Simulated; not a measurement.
# The cost of calculations on Li64O31Cl

The system is a supercell of composition Li64O31Cl. A run at the HSE06 level (96 atoms, 1×1×1 shifted k mesh) finished in 21 s, on one NVIDIA GB200 GPU and 8 threads of an Arm Neoverse V2.

Cell: 96 atoms, edges of 9.160 Å, angles of 90°, 8.01 Å³ per atom. Single point with forces, populations and analysis of states, run with an electronic-structure code. Settings: plane waves to 420 eV with PAW; a 1×1×1 shifted k mesh; spin-polarised; symmetry off. HSE06 took 21 s on one NVIDIA GB200 GPU and 8 threads of an Arm Neoverse V2. Result: gap 0.62 eV, largest force 0.144 eV/Å, net moment 1.00 μB.

At one k point in this cell, the results of HSE06 may be off.

Starting cell: 96 atoms, edges of 9.160 Å, angles of 90°, 8.01 Å³ per atom. Its atoms' positions may differ from those above. Relaxation of the atoms, computed with an electronic-structure code. Further output: populations. Settings: plane waves to 420 eV with PAW; a 1×1×1 shifted k mesh; spin-polarised; symmetry off. PBEsol took 6.6 s on one NVIDIA GB200 GPU and 8 threads of an Arm Neoverse V2. Result: gap 0.24 eV, net moment 1.00 μB.

The HSE06 run was launched with `dft run in.yaml --threads 8 --pin off --max-ram 118750MiB --runs-dir r --events-out ev --progress --plain --backend cuda --devices 0, --max-vram 170GiB`.

Each time is the wall time of a single run on a shared host, where other jobs can slow it. Other jobs may have used the GPU too. The times of the program are those of a development build of December 2026. With spin, its times can include a search for a lower state. Gaps lie between the cell's highest filled and lowest empty level on the k mesh. The results hold for the settings shown, and need not be converged.
